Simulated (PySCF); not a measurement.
C5H7Cl: results and run times by method

C5H7Cl (SMILES C=C1C(C)C1Cl) has 13 atoms, and is taken here as neutral and with spin multiplicity 1. A run at the PBE0/aug-cc-pVDZ level (205 basis functions) took 7.5 min in PySCF, on 1 thread of an Intel Xeon at 2.7 GHz.

Neighbour distances: C–Cl 1.77 Å, C–C 1.31 to 1.52 Å, C–H 1.08 to 1.09 Å. Single points with forces, run with PySCF 2.14.0. Hardware for each run: 1 thread of an Intel Xeon at 2.7 GHz.

Method  Basis                        Energy (hartree)  HOMO–LUMO gap (eV)  Dipole (D)  Wall time
r²SCAN  cc-pVDZ (123 functions)      −654.73828        5.23                2.13        2.4 min
HF      def2-SVP (123 functions)     −652.55461        13.87               2.15        29 s
PBE0    def2-SVP (123 functions)     −654.20376        7.10                1.97        94 s
PBE0    aug-cc-pVDZ (205 functions)  −654.51535        6.90                2.16        7.5 min

With matching settings and hardware, PBE0/def2-SVP took about 3.2 times as long as HF/def2-SVP. No ratio to HF/def2-SVP is drawn for PBE0/aug-cc-pVDZ, since the runs differ in settings.

The PBE0/aug-cc-pVDZ run was launched with:
    OMP_NUM_THREADS=1 python run.py

Times are wall-clock times, each measured once on a host shared with other jobs, which makes it rough. The results hold for the settings shown, and need not be converged.
